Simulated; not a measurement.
# C2H4AlN at 7 levels of theory: results, times and hardware

C2H4AlN has 8 atoms, and is taken here with a charge of +1 and with spin multiplicity 2. A run at the MP2/def2-QZVPP level (361 basis functions) took 47 s, on 2 threads of an Arm Neoverse V2.

Neighbour distances include: Al–C 1.99 Å, C–N 1.16 Å, C–C 1.44 Å, Al–H 1.58 Å. Single points, run with an electronic-structure code. Settings: unrestricted. Each run used 2 threads of an Arm Neoverse V2.

| Method | Basis | Energy (hartree) | Correlation energy (hartree) | Wall time | Notes |
| --- | --- | --- | --- | --- | --- |
| PBE-D4 | def2-TZVPP (191 functions) | −375.14628 | – | 8.5 s |  |
| r²SCAN-D4 | def2-TZVPP (191 functions) | −375.34121 | – | 14 s |  |
| B3LYP-D4 | def2-TZVPP (191 functions) | −375.48006 | – | 8.0 s |  |
| PBE0-D4 | def2-TZVPP (191 functions) | −375.16789 | – | 7.5 s |  |
| ωB97M-V | def2-TZVPP (191 functions) | −375.36735 | – | 22 s |  |
| B2PLYP | def2-TZVPP (191 functions) | −375.21240 | – | 16 s | 8 frozen orbitals |
| MP2 | def2-TZVPP (191 functions) | −374.64634 | −0.53001 | 7.5 s | 8 frozen orbitals |
| MP2 | def2-QZVPP (361 functions) | −374.69501 | −0.56553 | 47 s | 8 frozen orbitals |

No ratio to PBE-D4/def2-TZVPP is drawn for the higher levels, because of different settings or searches for a lower state. ⟨S²⟩ of the unrestricted determinant reaches 0.92, against 0.75 for a pure spin state.

The MP2/def2-QZVPP run was launched with `dft run in.yaml --threads 2 --pin off --events-out ev --progress --plain --max-ram 4352MiB`.

Times are wall-clock times, each measured once on a shared host, where other jobs can slow it. The program was a development build of December 2026, and later builds may differ in speed. Unless noted, its times include a search for a lower state from other starts. Results belong to these settings; their convergence is not shown here.
